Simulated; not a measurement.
# C3H8FGa: results and run times by method

C3H8FGa has 13 atoms, and is taken here as neutral and with spin multiplicity 1. A run at the r²SCAN-D4/def2-SVP level (128 basis functions) needed 1.9 s, on 2 threads of an Intel Xeon Platinum 8488C (Sapphire Rapids).

Neighbour distances include: Ga–F 2.21 Å, Ga–C 2.02 to 2.03 Å, C–F 1.50 Å, C–C 1.51 Å. Single points, computed with an electronic-structure code. Each run used 2 threads of an Intel Xeon Platinum 8488C (Sapphire Rapids).
- r²SCAN-D4 (def2-SVP, 128 functions; no search from other starts): 1.9 s; energy −2143.26455 hartree, HOMO–LUMO gap 5.18 eV
- HF (STO-3G, 46 functions): 0.32 s; energy −2115.76605 hartree

No cost ratio is given, since the runs differ in settings.

The r²SCAN-D4/def2-SVP run was launched with `dft run input.yaml --threads 2 --pin off --max-ram 5220MiB --events-out events.jsonl --progress --plain --runs-dir runs`.

Times are wall-clock times, each measured once on a shared host, where other jobs can slow it. The times of the program are those of a development build of December 2026. Unless noted, its times include a search for a lower state from other starts. The results hold for the settings shown, and need not be converged.
